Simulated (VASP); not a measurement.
# What PBE and r²SCAN cost for CoC4N6

The system is a periodic cell of composition CoC4N6. A run at the r²SCAN level (22 atoms, 4×4×3 k mesh) finished in 92 min in VASP, with 1 MPI rank on an AMD EPYC (Zen 5).

Cell: 22 atoms, space group Pnnm, edges of 5.975, 7.043 and 7.404 Å, angles of 90°, 14.16 Å³ per atom. Single points with forces, stress and populations, computed with VASP 6.6.1. Settings: a 4×4×3 k mesh; spin-polarised.

| Method | Basis | Gap (eV) | Pressure (GPa) | Largest force (eV/Å) | Net moment (μB) | Wall time | Hardware |
| --- | --- | --- | --- | --- | --- | --- | --- |
| PBE | PAW (C, Co, N), 600 eV | 0.47 | 2.4 | 2.258 | 0.00 | 24 min | 1 MPI rank, Intel Xeon (Emerald Rapids) |
| r²SCAN | PAW (C, Co, N), 660 eV | 1.41 | −0.2 | 1.801 | 6.00 | 92 min | 1 MPI rank, AMD EPYC (Zen 5) |

No ratio is drawn from the two times, since the runs differ in hardware and settings. The forces show that the atoms are well away from equilibrium. The time of r²SCAN includes a first step with PBE, which took 24 min.

Each step of the r²SCAN run was launched with `mpirun -np 1 vasp_std > vasp.out`.

Each time is the wall time of a single run on a host shared with other jobs, which makes it rough. Gaps are read on the k mesh, which can miss the band edges. Results belong to these settings; their convergence is not shown here.
